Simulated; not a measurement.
# HfSn3O8: results and run times by method

The system is a crystal of composition HfSn3O8. A run at the HSE06 level (12 atoms, 4×4×2 k mesh) took 60 s, on one NVIDIA H100 GPU and 2 threads of an AMD EPYC 7R13 (Zen 3).

Cell: 12 atoms, space group Cmmm, edges of 4.783, 4.783 and 6.416 Å, angles of 90°, 90° and 90.2°, 12.23 Å³ per atom. Single points with forces, stress and bands on a path, computed with an electronic-structure code. Settings: no spin polarisation. Hardware for each run: one NVIDIA H100 GPU and 2 threads of an AMD EPYC 7R13 (Zen 3).
- PBE (plane waves to 420 eV with PAW; 6×6×4 mesh; also fields on a grid): 12 s; gap 2.01 eV, pressure 7.0 GPa, largest force 0.173 eV/Å
- r²SCAN (plane waves to 500 eV with PAW; 6×6×4 mesh): 9.8 s; gap 2.66 eV, pressure 0.0 GPa, largest force 0.001 eV/Å
- HSE06 (plane waves to 420 eV with PAW; 4×4×2 mesh): 60 s; gap 3.72 eV, pressure −1.0 GPa, largest force 0.141 eV/Å
- PBE0 (plane waves to 420 eV with PAW; 4×4×2 mesh): 73 s; gap 4.45 eV, pressure −1.1 GPa, largest force 0.147 eV/Å

No ratio to PBE is drawn for r²SCAN, HSE06 or PBE0, since the runs differ in settings.

Starting cell: 12 atoms, space group Cmmm, edges of 6.315, 6.315 and 3.585 Å, angles of 90°, 90° and 108.8°, 11.28 Å³ per atom. Relaxations of cell and atoms, run with an electronic-structure code. Settings: a 4×4×6 k mesh; no spin polarisation. Hardware for each run: one NVIDIA H100 GPU and 2 threads of an AMD EPYC 7R13 (Zen 3).
- PBEsol (plane waves to 420 eV with PAW): 15 s; relaxed volume 10.91 Å³/atom, gap 0.92 eV
- r²SCAN (plane waves to 500 eV with PAW): 15 s; relaxed volume 10.85 Å³/atom, gap 1.59 eV

No cost ratio is given, since the runs differ in settings.

Times are wall-clock times, each measured once on a host shared with other jobs, which makes it rough. Other jobs may have used the GPU too. The program was a development build of December 2026, and later builds may differ in speed. Gaps are read on the k mesh, which can miss the band edges. The results hold for the settings shown, and need not be converged.
